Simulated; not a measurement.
# Timings for Si23O47F: PBE, HSE06 and more

The system is a supercell of composition Si23O47F with a charge of −2 per cell. A run at the HSE06 level (71 atoms, 1×1×1 shifted k mesh) finished in 21 min, on 7 threads of an Arm Neoverse V2.

Cell: 71 atoms, edges of 9.902, 9.902 and 10.886 Å, angles of 90°, 90° and 120°, 13.02 Å³ per atom. Single points with forces, populations and analysis of states, run with an electronic-structure code. Settings: spin-polarised.

| Method | Basis | k mesh | Gap (eV) | Largest force (eV/Å) | Net moment (μB) | Wall time | Hardware | Notes |
| --- | --- | --- | --- | --- | --- | --- | --- | --- |
| PBE | PAW, 420 eV | 1×1×1 shifted | 0.17 | 0.247 | 1.00 | 4.5 s | 1 × NVIDIA H100 + 4 threads, AMD EPYC 7R13 (Zen 3) | symmetry off |
| PBEsol | PAW, 420 eV | 1×1×1 | 0.17 | 0.077 | 1.00 | 4.0 s | 1 × NVIDIA H100 + 4 threads, AMD EPYC 7R13 (Zen 3) |  |
| r²SCAN | PAW, 500 eV | 1×1×1 shifted | 0.26 | 0.469 | 1.00 | 12 s | 1 × NVIDIA H100 + 4 threads, AMD EPYC 7R13 (Zen 3) | symmetry off |
| HSE06 | PAW, 420 eV | 1×1×1 shifted | 0.73 | 0.856 | 1.00 | 21 min | 7 threads, Arm Neoverse V2 | symmetry off |
| HSE06 | PAW, 420 eV | 1×1×1 | 0.78 | 0.854 | 1.00 | 34 s | 1 × NVIDIA H100 + 4 threads, AMD EPYC 7R13 (Zen 3) |  |

No ratio to PBE is drawn for r²SCAN, HSE06 (CPU) or HSE06 (GPU), since the runs differ in hardware or settings. From PBE to HSE06 (CPU) the gap goes from 0.17 to 0.73 eV.

The HSE06 (CPU) run was launched with `dft run in.yaml --threads 7 --pin off --max-ram 26600MiB --runs-dir r --events-out ev --progress --plain`.

Each time is the wall time of a single run on a host shared with other jobs, which makes it rough. Other jobs may have used the GPU too. The program was a development build of December 2026, and later builds may differ in speed. With spin, its times can include a search for a lower state. Gaps lie between the cell's highest filled and lowest empty level on the k mesh. The 1×1×1 mesh is coarse, and a denser one would cost more. The results hold for the settings shown, and need not be converged.
